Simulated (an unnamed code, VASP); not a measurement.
# The cost of calculations on BaBi2O4

The system is a crystal of composition BaBi2O4. A relaxation of cell and atoms at the r²SCAN+rVV10 level (7 atoms, 6×6×6 k mesh) finished in 5.0 min in the unnamed code, on 4 threads of an Arm Neoverse V1.

Starting cell: 7 atoms, space group I-4, edges of 6.626 Å, angles of 127.4°, 127.4° and 77.6°, 25.43 Å³ per atom. Relaxation of cell and atoms, computed with the unnamed code. Further output: fields on a grid. Settings: plane waves to 500 eV with PAW; a 6×6×6 k mesh; no spin polarisation. r²SCAN+rVV10 took 5.0 min on 4 threads of an Arm Neoverse V1. Result: relaxed volume 22.83 Å³/atom, gap 1.91 eV.

The cell is the same as at the start above. Single point with forces and stress, computed with VASP 6.6.1. Settings: plane waves to 600 eV with PAW (Ba_sv, Bi_d, O); a 6×6×6 k mesh; no spin polarisation; PBEsol. Result: gap 1.35 eV, pressure 0.4 GPa, largest force 0.113 eV/Å.

The r²SCAN+rVV10 run was launched with `dft run input.yaml --threads 4 --pin off --max-ram 4608MiB --backend cpu --events-out ev --progress --plain --runs-dir out`.

Times are wall-clock times, each measured once on a host shared with other jobs, which makes it rough. The unnamed code was a development build of December 2026, and later builds may differ in speed. Gaps are read on the k mesh, which can miss the band edges. Results belong to these settings; their convergence is not shown here.
